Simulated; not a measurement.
# How long does r²SCAN take for Sn2Ge25?

The system is a periodic cell of composition Sn2Ge25. A run at the r²SCAN level (54 atoms, 3×3×3 k mesh) finished in 13 min, on 12 threads of an Arm Neoverse N1.

Cell: 54 atoms, space group P1, edges of 12.133 Å, angles of 60°, 23.39 Å³ per atom. Single point with analysis of states, run with an electronic-structure code. Settings: plane waves to 500 eV with PAW; a 3×3×3 k mesh; no spin polarisation. r²SCAN took 13 min on 12 threads of an Arm Neoverse N1. Result: no gap.

Starting cell: 54 atoms, space group P1, edges of 12.133 Å, angles of 60°, 23.39 Å³ per atom. Its atoms' positions may differ from those above. Relaxation of the atoms, run with an electronic-structure code. Settings: plane waves to 420 eV with PAW; a 2×2×2 k mesh; no spin polarisation. PBEsol took 6.2 min on 12 threads of an Arm Neoverse N1. Result: no gap.

The r²SCAN run was launched with `dft run input.yaml --threads 12 --pin off --max-ram 30720MiB --backend cpu --events-out ev --progress --plain --runs-dir out`.

Each time is the wall time of a single run on a host shared with other jobs, which makes it rough. The times of the program are those of a development build of December 2026. The results hold for the settings shown, and need not be converged.
